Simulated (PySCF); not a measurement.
The cost of calculations on B3N2H9O2

B3N2H9O2 (SMILES OB(O)[BH-]1[NH2+][BH2-][NH2+]1) has 16 atoms, and is taken here as neutral and with spin multiplicity 1. An NMR calculation at the PBE0/pcSseg-1 level (164 basis functions) needed 34 s in PySCF, on 1 thread of an Arm Neoverse N1. Every run below took under five minutes.

Neighbour distances include: B–O 1.36 to 1.38 Å, B–N 1.58 to 1.60 Å, B–B 1.71 Å, O–H 0.95 to 0.96 Å. NMR calculations, run with PySCF 2.14.0 (with in-house routines). Settings: density fitting. Hardware for each run: 1 thread of an Arm Neoverse N1.

Method  Basis                          Mean H shielding (ppm)  HOMO–LUMO gap (eV)  Wall time  Notes
KT3     6-311+G(2d,p) (243 functions)  29.35                   5.08                87 s       also field gradients
PBE0    pcSseg-1 (164 functions)       28.85                   7.75                34 s

No cost ratio is given, since the runs differ in settings.

Each time is the wall time of a single run on a shared host, where other jobs can slow it. The results hold for the settings shown, and need not be converged.
